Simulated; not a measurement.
# The cost of calculations on Mg15ZnO16

The system is a supercell of composition Mg15ZnO16. A run at the HSE06 level (32 atoms, 1×1×1 shifted k mesh) took 15 s, on one NVIDIA H100 GPU and 2 threads of an AMD EPYC 7R13 (Zen 3), building on an earlier run. Every run below took under a minute.

Cell: 32 atoms, edges of 7.369 Å, angles of 109.5°, 9.63 Å³ per atom. Single points with forces, run with an electronic-structure code. Settings: a 1×1×1 shifted k mesh; no spin polarisation. Each run used one NVIDIA H100 GPU and 2 threads of an AMD EPYC 7R13 (Zen 3).

| Method | Basis | Gap (eV) | Largest force (eV/Å) | Wall time | Notes |
| --- | --- | --- | --- | --- | --- |
| PBE | PAW (an earlier set), 550 eV | 5.89 | 0.009 | 5.1 s |  |
| r²SCAN | PAW (an earlier set), 500 eV | 6.65 | 0.078 | 8.4 s |  |
| HSE06 | PAW (an earlier set), 420 eV | 7.82 | 0.083 | 15 s | started from an earlier run; also populations and analysis of states |

No ratio to PBE is drawn for r²SCAN or HSE06, since the runs differ in settings.

Each time is the wall time of a single run on a shared host, where other jobs can slow it. Other jobs may have used the GPU too. The times of the program are those of a development build of December 2026. Gaps lie between the cell's highest filled and lowest empty level on the k mesh. The 1×1×1 mesh is coarse, and a denser one would cost more. The results hold for the settings shown, and need not be converged.
